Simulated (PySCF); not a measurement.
# What CAM-B3LYP and PBE0 cost for C2H11BSeSi2

C2H11BSeSi2 (SMILES CB(C)[SiH2][Se][SiH3]) has 17 atoms, and is taken here as neutral and with spin multiplicity 1. An NMR calculation at the PBE0/pcSseg-1 level (195 basis functions) needed 68 s in PySCF, on 1 thread of an Arm Neoverse N1. Every run below took under five minutes.

Neighbour distances include: Si–Se 2.26 to 2.34 Å, B–Si 1.97 Å, B–C 1.57 Å, Si–H 1.45 to 1.47 Å. NMR calculation with field gradients and a triplet excitation, computed with PySCF 2.14.0 (with in-house routines). Settings: pcSseg-1 (195 functions); density fitting. PBE0 took 68 s on 1 thread of an Arm Neoverse N1. Result: mean C shielding 162.7 ppm, mean H shielding 28.66 ppm, HOMO–LUMO gap 4.65 eV.

Another geometry was used too. Neighbour distances include: Si–Se 2.28 to 2.30 Å, B–Si 2.04 Å, B–C 1.56 Å, Si–H 1.49 to 1.50 Å. TDDFT calculation with polarisability, run with PySCF 2.14.0 (with in-house routines). Settings: def2-SVPD (237 functions); density fitting; continuum solvent, dimethylsulfoxide. CAM-B3LYP (6 singlets) took 98 s on 1 thread of an Arm Neoverse N1. Result: lowest singlet excitation 4.82 eV, HOMO–LUMO gap 8.04 eV.

Each time is the wall time of a single run on a shared host, where other jobs can slow it. Results belong to these settings; their convergence is not shown here.
